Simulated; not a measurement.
# What PBE and CCSD(T) cost for CH9NOSi2

CH9NOSi2 (SMILES C[SiH2]N[SiH2]O) has 14 atoms, and is taken here as neutral and with spin multiplicity 1. A run at the CCSD(T)/def2-TZVPP level (303 basis functions) finished in 12 s, on one NVIDIA H100 GPU and 2 threads of an AMD EPYC 7R13 (Zen 3). Every run below took under a minute.

Neighbour distances include: Si–O 1.65 Å, Si–N 1.72 to 1.73 Å, Si–C 1.87 Å, Si–H 1.48 to 1.49 Å. Single points, computed with an electronic-structure code. Each one ran with one NVIDIA H100 GPU and 2 threads of an AMD EPYC 7R13 (Zen 3).

| Method | Basis | Energy (hartree) | Correlation energy (hartree) | HOMO–LUMO gap (eV) | Dipole (D) | Wall time | Notes |
| --- | --- | --- | --- | --- | --- | --- | --- |
| PBE-D4 | def2-TZVPP (303 functions) | −752.18043 | – | 5.81 | 2.45 | 9.0 s | also forces |
| r²SCAN-D4 | def2-TZVPP (303 functions) | −752.54645 | – | 6.60 | 2.50 | 11 s | also forces |
| PBE0-D4 | def2-TZVPP (303 functions) | −752.25538 | – | 8.00 | – | 8.0 s |  |
| ωB97M-V | def2-TZVPP (303 functions) | −752.57176 | – | 11.82 | 2.49 | 9.0 s | also forces |
| ωB97X-V | def2-TZVPP (303 functions) | −752.54683 | – | 12.32 | – | 6.5 s |  |
| B2PLYP | def2-TZVPP (303 functions) | −752.31809 | – | – | – | 9.5 s | 13 frozen orbitals |
| MP2 | def2-QZVPP (581 functions) | −751.48252 | −0.94711 | – | – | 12 s | 13 frozen orbitals |
| CCSD(T) | def2-TZVPP (303 functions) | −751.47655 | −0.96860 | – | – | 12 s | 13 frozen orbitals |

No ratio to PBE-D4/def2-TZVPP is drawn for the higher levels, because of different settings or a GPU on a shared host.

Neighbour distances include: Si–O 1.65 Å, Si–N 1.72 to 1.73 Å, Si–C 1.87 Å, Si–H 1.48 to 1.49 Å. Single points, computed with an electronic-structure code. Settings: def2-TZVPP (303 functions). Each one ran with 4 threads of an Arm Neoverse V2.

| Method | Energy (hartree) | Correlation energy (hartree) | HOMO–LUMO gap (eV) | Wall time | Notes |
| --- | --- | --- | --- | --- | --- |
| BLYP-D4 | −752.64017 | – | 5.75 | 3.0 s |  |
| RPA@PBE | −751.93433 | −1.49119 | – | 8.0 s | 13 frozen orbitals |

With matching settings and hardware, RPA@PBE took about 2.7 times as long as BLYP-D4.

The CCSD(T)/def2-TZVPP run was launched with `dft run in.yaml --threads 2 --pin off --events-out ev --progress --plain --max-ram 32768MiB --backend cuda --devices 0, --max-vram 18GiB`.

Each time is the wall time of a single run on a host shared with other jobs, which makes it rough. Other jobs may have used the GPU too. The program was a development build of December 2026, and later builds may differ in speed. Unless noted, its times include a search for a lower state from other starts. The results hold for the settings shown, and need not be converged.
